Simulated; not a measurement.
# The cost of calculations on C3H4F3

C3H4F3 (SMILES C[C+](F)C(F)F) has 10 atoms, and is taken here with a charge of +1 and with spin multiplicity 1. A run at the CCSD(T)/def2-SVP level (104 basis functions) finished in 16 s, on 2 threads of an Intel Xeon Platinum 8488C (Sapphire Rapids).

Neighbour distances: C–F 1.26 to 1.35 Å, C–C 1.43 to 1.53 Å, C–H 1.10 to 1.12 Å. Single points, run with an electronic-structure code. Hardware for each run: 2 threads of an Intel Xeon Platinum 8488C (Sapphire Rapids).

| Method | Basis | Energy (hartree) | Correlation energy (hartree) | Wall time | Notes |
| --- | --- | --- | --- | --- | --- |
| MP2 | def2-TZVPP (242 functions) | −415.29664 | −1.20610 | 7.5 s | 6 frozen orbitals |
| CCSD(T) | def2-SVP (104 functions) | −414.57579 | −0.99670 | 16 s | 6 frozen orbitals |

No ratio is drawn from the two times, since the runs differ in settings.

Another geometry was used too. Neighbour distances: C–F 1.27 to 1.34 Å, C–C 1.41 to 1.52 Å, C–H 1.09 to 1.12 Å. Single point, run with an electronic-structure code. Settings: def2-SVP (104 functions); no search from other starts. r²SCAN-D4 took 1.5 s on 2 threads of an Intel Xeon Platinum 8488C (Sapphire Rapids). Result: energy −415.37876 hartree, HOMO–LUMO gap 3.49 eV.

The CCSD(T)/def2-SVP run was launched with `dft run input.yaml --threads 2 --pin off --max-ram 4350MiB --events-out events.jsonl --progress --plain --runs-dir runs`.

Times are wall-clock times, each measured once on a host shared with other jobs, which makes it rough. The times of the program are those of a development build of December 2026. Unless noted, its times include a search for a lower state from other starts. The results hold for the settings shown, and need not be converged.
